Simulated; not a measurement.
Timings for ZrAl15O24: PBE, HSE06 and more

The system is a supercell of composition ZrAl15O24. A run at the HSE06 level (40 atoms, 1×1×1 shifted k mesh) took 68 s, on 8 threads of an Arm Neoverse V2, building on an earlier run. Every run below took under five minutes.

Cell: 40 atoms, edges of 5.181, 10.361 and 10.361 Å, angles of 55.3°, 8.76 Å³ per atom. Single points with forces, run with an electronic-structure code. Settings: a 1×1×1 shifted k mesh; spin-polarised; total moment held. Each run used 8 threads of an Arm Neoverse V2.

Method  Basis                         Gap (eV)  Largest force (eV/Å)  Net moment (μB)  Wall time  Notes
PBE     PAW (an earlier set), 550 eV  0.43      0.021                 1.00             6.7 s
r²SCAN  PAW (an earlier set), 500 eV  0.88      0.187                 1.00             12 s
HSE06   PAW (an earlier set), 420 eV  2.05      0.192                 1.00             68 s       started from an earlier run; also populations, field gradients and analysis of states

No ratio to PBE is drawn for r²SCAN or HSE06, since the runs differ in settings.

The HSE06 run was launched with:
    dft run input.yaml --threads 8 --pin off --max-ram 18841MiB --backend cpu --events-out ev --progress --plain --runs-dir out

Times are wall-clock times, each measured once on a host shared with other jobs, which makes it rough. The times of the program are those of a development build of December 2026. With spin, its times can include a search for a lower state. Gaps lie between the cell's highest filled and lowest empty level on the k mesh. The 1×1×1 mesh is coarse, and a denser one would cost more. Results belong to these settings; their convergence is not shown here.
